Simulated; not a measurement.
# What HF and r²SCAN cost for CH4AlInO

CH4AlInO (SMILES [AlH2][O][CH2][In]) has 8 atoms, and is taken here as neutral and with spin multiplicity 1. A run at the r²SCAN-D4/def2-SVP level (92 basis functions) finished in 2.0 s, on 1 thread of an Intel Xeon Platinum 8488C (Sapphire Rapids). Every run below took under ten seconds.

Neighbour distances include: In–C 2.34 Å, Al–O 1.63 Å, C–O 1.48 Å, Al–H 1.53 to 1.55 Å. Single points, computed with an electronic-structure code. Each run used 1 thread of an Intel Xeon Platinum 8488C (Sapphire Rapids).

| Method | Basis | Energy (hartree) | HOMO–LUMO gap (eV) | Wall time | Notes |
| --- | --- | --- | --- | --- | --- |
| r²SCAN-D4 | def2-SVP (92 functions) | −548.10616 | 2.55 | 2.0 s | no search from other starts; core potential |
| HF | STO-3G (50 functions) | −6035.40661 | – | 0.72 s |  |

No ratio is drawn from the two times, since the runs differ in settings.

The r²SCAN-D4/def2-SVP run was launched with `dft run input.yaml --threads 1 --pin off --max-ram 2610MiB --events-out events.jsonl --progress --plain --runs-dir runs`.

Each time is the wall time of a single run on a shared host, where other jobs can slow it. The times of the program are those of a development build of December 2026. Unless noted, its times include a search for a lower state from other starts. The results hold for the settings shown, and need not be converged.
